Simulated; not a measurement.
# The cost of calculations on CBF2Si

CBF2Si (SMILES FB=C=[Si]F) has 5 atoms, and is taken here as neutral and with spin multiplicity 2. A run at the MP2/def2-TZVPP level (166 basis functions) took 38 s, on 1 thread of an AMD EPYC (Zen 3). Every run below took under a minute.

Neighbour distances: Si–F 1.63 Å, Si–C 1.71 Å, B–F 1.29 Å, B–C 1.40 Å. Single points, run with an electronic-structure code. Settings: unrestricted. Each one ran with 1 thread of an AMD EPYC (Zen 3).

| Method | Basis | Energy (hartree) | Correlation energy (hartree) | Dipole (D) | Wall time | Notes |
| --- | --- | --- | --- | --- | --- | --- |
| PBE0 | def2-TZVPD (197 functions) | −551.84957 | – | 1.96 | 30 s | also forces |
| MP2 | def2-TZVPP (166 functions) | −551.29754 | −0.82186 | – | 38 s | 9 frozen orbitals |
| CCSD(T) | def2-SVP (74 functions) | −550.71563 | −0.67867 | – | 35 s | 9 frozen orbitals |

No ratio to PBE0/def2-TZVPD is drawn for MP2/def2-TZVPP or CCSD(T)/def2-SVP, since the runs differ in settings.

Another geometry was used too. Neighbour distances: Si–F 1.63 Å, Si–C 1.75 Å, B–F 1.30 Å, B–C 1.36 Å. Single point, run with an electronic-structure code. Settings: def2-SVP (74 functions); unrestricted; no search from other starts. r²SCAN-D4 took 6.3 s on 1 thread of an AMD EPYC (Zen 3). Result: energy −551.66718 hartree.

The MP2/def2-TZVPP run was launched with `dft run input.yaml --threads 1 --pin off --max-ram 2610MiB --events-out events.jsonl --progress --plain --runs-dir runs`.

Each time is the wall time of a single run on a host shared with other jobs, which makes it rough. The program was a development build of December 2026, and later builds may differ in speed. Unless noted, its times include a search for a lower state from other starts. The results hold for the settings shown, and need not be converged.
